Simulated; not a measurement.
# RhPtCd2: results and run times by method

The system is a crystal of composition RhPtCd2. A relaxation of cell and atoms at the r²SCAN level (4 atoms, 12×12×12 k mesh) took 98 s, on 1 thread of an Arm Neoverse V2. Every run below took under five minutes.

Starting cell: 4 atoms, space group Fm-3m, edges of 4.562 Å, angles of 60°, 16.78 Å³ per atom. Relaxations of cell and atoms, run with an electronic-structure code. Settings: a 12×12×12 k mesh; no spin polarisation.

| Method | Basis | Relaxed volume (Å³/atom) | Gap (eV) | Wall time | Hardware |
| --- | --- | --- | --- | --- | --- |
| PBE | PAW, 420 eV | 17.13 | none | 31 s | 1 thread, Intel Xeon 6975P-C (Granite Rapids) |
| r²SCAN | PAW, 500 eV | 16.63 | none | 98 s | 1 thread, Arm Neoverse V2 |

No ratio is drawn from the two times, since the runs differ in hardware and settings.

The r²SCAN run was launched with `dft run input.yaml --threads 1 --pin off --max-ram 2560MiB --backend cpu --events-out ev --progress --plain --runs-dir out`.

Each time is the wall time of a single run on a host shared with other jobs, which makes it rough. The program was a development build of December 2026, and later builds may differ in speed. Results belong to these settings; their convergence is not shown here.
